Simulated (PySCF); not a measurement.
C3H11EuO at 2 levels of theory: results, times and hardware

C3H11EuO has 16 atoms, and is taken here with a charge of −1 and with spin multiplicity 1. A run at the M06-L level (142 basis functions) needed 33 s in PySCF, on 4 threads of an Intel Xeon at 2.5 GHz (Skylake/Cascade Lake), building on an earlier run. Every run below took under a minute.

Neighbour distances include: Eu–O 2.60 Å, Eu–C 2.72 to 2.73 Å, Eu–H 2.48 Å, O–H 1.00 Å. Single points with forces, run with PySCF 2.14.0. Settings: Eu lcecp-0-SVP with ECP53, C def2-SVP, H def2-SVP, O def2-SVP (142 functions); density fitting; 7 f electrons in the core, outside the multiplicity; started from an earlier run. Hardware for each run: 4 threads of an Intel Xeon at 2.5 GHz (Skylake/Cascade Lake).

Method  Energy (hartree)  HOMO–LUMO gap (eV)  Wall time
BLYP    −225.23064        2.10                21 s
M06-L   −225.35252        2.94                33 s

No cost ratio is given, because of a start from an earlier run. The highest filled level lies above zero in at least one run, where the extra charge is then held only by the finite basis.

The M06-L run was launched with:
    OMP_NUM_THREADS=4 python run.py

Times are wall-clock times, each measured once on a shared host, where other jobs can slow it. Results belong to these settings; their convergence is not shown here.
